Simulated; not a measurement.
# CH5AlS2 at 4 levels of theory: results, times and hardware

CH5AlS2 (SMILES C[S][AlH][SH]) has 9 atoms, and is taken here as neutral and with spin multiplicity 1. A run at the CCSD(T)/def2-SVP level (93 basis functions) took 6.9 s, on 2 threads of an Intel Xeon at 2.5 GHz (Skylake/Cascade Lake). Every run below took under a minute.

Neighbour distances include: Al–S 2.20 to 2.21 Å, C–S 1.87 Å, S–H 1.36 Å, Al–H 1.58 Å. Single points, computed with an electronic-structure code. Each run used 2 threads of an Intel Xeon at 2.5 GHz (Skylake/Cascade Lake).
- PBE0 (def2-TZVPD, 217 functions; also forces): 15 s; energy −1079.61192 hartree, HOMO–LUMO gap 6.13 eV, dipole 0.72 D
- MP2 (def2-TZVPP, 227 functions; 16 frozen orbitals): 11 s; energy −1078.49886 hartree, correlation energy −0.60794 hartree
- CCSD(T) (def2-SVP, 93 functions; 16 frozen orbitals): 6.9 s; energy −1078.02288 hartree, correlation energy −0.53844 hartree

No ratio to PBE0/def2-TZVPD is drawn for MP2/def2-TZVPP or CCSD(T)/def2-SVP, since the runs differ in settings.

Another geometry was used too. Neighbour distances include: Al–S 2.19 Å, C–S 1.84 Å, S–H 1.33 Å, Al–H 1.53 Å. Single point, run with an electronic-structure code. Settings: def2-SVP (93 functions); no search from other starts. r²SCAN-D4 took 6.4 s on 2 threads of an Intel Xeon at 2.5 GHz (Skylake/Cascade Lake). Result: energy −1079.54418 hartree.

The CCSD(T)/def2-SVP run was launched with `dft run input.yaml --threads 2 --pin off --max-ram 4350MiB --events-out events.jsonl --progress --plain --runs-dir runs`.

Each time is the wall time of a single run on a shared host, where other jobs can slow it. The times of the program are those of a development build of December 2026. Unless noted, its times include a search for a lower state from other starts. The results hold for the settings shown, and need not be converged.
